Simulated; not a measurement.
# The cost of calculations on In9P10H28

In9P10H28 has 47 atoms, and is taken here with a charge of +1 and with spin multiplicity 3, which need not be its ground state. A run at the PBE0-D4/def2-SVP level (554 basis functions) took 35 s, on one NVIDIA H100 GPU and 2 threads of an AMD EPYC 7R13 (Zen 3). Every run below took under a minute.

Neighbour distances: In–P 2.52 to 2.69 Å, In–H 1.72 to 1.76 Å, P–H 1.43 to 1.44 Å. Single points, computed with an electronic-structure code. Settings: def2-SVP (554 functions); unrestricted; no search from other starts; density fitting; core potential. Each one ran with one NVIDIA H100 GPU and 2 threads of an AMD EPYC 7R13 (Zen 3).

| Method | Energy (hartree) | Wall time | Notes |
| --- | --- | --- | --- |
| PBE-D4 | −5138.88319 | 23 s | started from an earlier run |
| PBE0-D4 | −5139.20423 | 35 s |  |

No cost ratio is given, since the runs differ in settings.

The PBE0-D4 run was launched with `dft run in.yaml --threads 2 --pin off --events-out ev --progress --plain --max-ram 32768MiB --backend cuda --devices 0, --max-vram 18GiB`.

Times are wall-clock times, each measured once on a host shared with other jobs, which makes it rough. Other jobs may have used the GPU too. The program was a development build of December 2026, and later builds may differ in speed. The results hold for the settings shown, and need not be converged.
